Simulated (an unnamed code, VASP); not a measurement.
# BeS at 10 levels of theory: results, times and hardware

The system is a crystal of composition BeS. A run at the G₀W₀@PBE level (2 atoms, 6×6×6 k mesh) needed 20 s in the unnamed code, on one NVIDIA H100 GPU and 2 threads of an AMD EPYC 7R13 (Zen 3).

Cell: 2 atoms, space group Fm-3m, edges of 3.277 Å, angles of 60°, 12.44 Å³ per atom. Single points, run with the unnamed code. Settings: no spin polarisation.

| Method | Basis | k mesh | Gap (eV) | Pressure (GPa) | Correlation energy (eV/atom) | Wall time | Hardware | Notes |
| --- | --- | --- | --- | --- | --- | --- | --- | --- |
| PBE | PAW, 420 eV | 10×10×10 | 1.02 | −0.4 | – | 0.68 s | 2 threads, Arm Neoverse V2 | also forces, stress, bands on a path and fields on a grid |
| r²SCAN | PAW, 500 eV | 6×6×6 | 1.35 | 0.2 | – | 0.31 s | 4 threads, Intel Xeon 6975P-C (Granite Rapids) | also forces and stress |
| HF | PAW, 420 eV | 6×6×6 | 7.68 | 7.8 | – | 17 s | 2 threads, Arm Neoverse V2 | also forces, stress and bands on a path |
| HSE06 | PAW, 420 eV | 6×6×6 | 1.75 | −1.7 | – | 8.0 s | 4 threads, Arm Neoverse V2 | also forces, stress and bands on a path |
| PBE0 | PAW, 420 eV | 6×6×6 | 2.45 | −1.7 | – | 15 s | 2 threads, Arm Neoverse V2 | also forces, stress and bands on a path |
| RPA@PBE | norm-conserving potentials, 1800 eV | 6×6×6 | – | – | −7.187 | 2.3 min | 1 × NVIDIA H100 + 2 threads, AMD EPYC 7R13 (Zen 3) | response to 318 eV, extrapolated; also fields on a grid |
| G₀W₀@HSE06 | PAW, 420 eV | 6×6×6 | 2.04 | – | – | 33 s | 2 threads, Intel Xeon 6975P-C (Granite Rapids) | 93 empty bands; screening to 140 eV; contour deformation |
| G₀W₀@PBE | PAW, 420 eV | 6×6×6 | 1.85 | – | – | 20 s | 1 × NVIDIA H100 + 2 threads, AMD EPYC 7R13 (Zen 3) | 264 empty bands; screening to 260 eV; contour deformation |
| G₀W₀@r²SCAN | PAW, 500 eV | 6×6×6 | 1.97 | – | – | 15 s | 1 × NVIDIA H100 + 2 threads, AMD EPYC 7R13 (Zen 3) | 136 empty bands; screening to 180 eV; contour deformation |

On like hardware and at like settings, PBE0 took about 0.90 times as long as HF. A ratio under one can come from fewer iterations or a quieter host. No ratio to HF is drawn for the other higher levels, since the runs differ in hardware or settings. The 2.04 eV of G₀W₀@HSE06 is a quasiparticle gap; its starting point has 1.75 eV.

The cell is the same as above. Single points, computed with VASP 6.6.1. Settings: a 6×6×6 k mesh; no spin polarisation.

| Method | Basis | Gap (eV) | Pressure (GPa) | Notes |
| --- | --- | --- | --- | --- |
| PBE | PAW (Be, S), 520 eV | 0.98 | −0.2 | also fields on a grid |
| r²SCAN | PAW (Be, S), 520 eV | 1.35 | 0.1 | also fields on a grid |
| HF | PAW (Be, S), 520 eV | 7.67 | 7.0 |  |
| HSE06 | PAW (Be, S), 520 eV | 1.74 | −2.0 | also fields on a grid |
| G₀W₀@PBE | PAW (Be_GW, S_GW), 500 eV | 1.83 | – | 268 bands; screening to 200 eV; PRECFOCK = Fast |

From PBE to HSE06 the gap goes from 0.98 to 1.74 eV. The 1.83 eV of G₀W₀@PBE is a quasiparticle gap; its starting point has 0.97 eV.

The starting cell is the same as above. Relaxation of cell and atoms, computed with VASP 6.6.1. Settings: plane waves to 600 eV with PAW (Be, S); a 6×6×6 k mesh; no spin polarisation. HSE06 result: relaxed volume 12.23 Å³/atom, gap 1.75 eV.

Starting cell: 2 atoms, space group Fm-3m, edges of 3.273 Å, angles of 60°, 12.40 Å³ per atom. Relaxations of cell and atoms, computed with VASP 6.6.1. Settings: plane waves to 600 eV with PAW (Be, S); an 8×8×8 k mesh; no spin polarisation.

| Method | Relaxed volume (Å³/atom) | Gap (eV) |
| --- | --- | --- |
| LDA | 11.83 | 1.02 |
| r²SCAN | 12.43 | 1.35 |

The cell relaxes to 12.43 Å³ per atom with r²SCAN, against 11.83 with LDA.

Each step of the r²SCAN (VASP, relaxation) run was launched with `mpirun -np 1 vasp_std > vasp.out`.

Each time is the wall time of a single run on a host shared with other jobs, which makes it rough. Other jobs may have used the GPU too. The unnamed code was a development build of December 2026, and later builds may differ in speed. Gaps are read on the k mesh, which can miss the band edges. The results hold for the settings shown, and need not be converged.
